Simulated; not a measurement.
# CH7F3N2Si2: results and run times by method

CH7F3N2Si2 (SMILES N[SiH2]N[SiH2]C(F)(F)F) has 15 atoms, and is taken here as neutral and with spin multiplicity 1. A run at the CCSD(T)/def2-SVP level (155 basis functions) took 2.5 min, on 2 threads of an Intel Xeon at 2.5 GHz (Skylake/Cascade Lake). Every run below took under five minutes.

Neighbour distances include: Si–N 1.72 to 1.76 Å, Si–C 1.94 Å, C–F 1.34 to 1.35 Å, Si–H 1.49 Å. Single points, run with an electronic-structure code. Each run used 2 threads of an Intel Xeon at 2.5 GHz (Skylake/Cascade Lake).
- MP2 (def2-TZVPP, 368 functions; 16 frozen orbitals): 48 s; energy −1028.91567 hartree, correlation energy −1.57001 hartree
- CCSD(T) (def2-SVP, 155 functions; 16 frozen orbitals): 2.5 min; energy −1027.87584 hartree, correlation energy −1.29965 hartree

No cost ratio is given, since the runs differ in settings.

Another geometry was used too. Neighbour distances include: Si–N 1.70 to 1.77 Å, Si–C 1.94 Å, C–F 1.35 Å, Si–H 1.46 to 1.47 Å. Single point, run with an electronic-structure code. Settings: def2-SVP (155 functions); no search from other starts. r²SCAN-D4 took 6.9 s on 2 threads of an Intel Xeon at 2.5 GHz (Skylake/Cascade Lake). Result: energy −1029.62472 hartree, HOMO–LUMO gap 6.00 eV.

The CCSD(T)/def2-SVP run was launched with `dft run input.yaml --threads 2 --pin off --max-ram 5220MiB --events-out events.jsonl --progress --plain --runs-dir runs`.

Each time is the wall time of a single run on a host shared with other jobs, which makes it rough. The times of the program are those of a development build of December 2026. Unless noted, its times include a search for a lower state from other starts. Results belong to these settings; their convergence is not shown here.
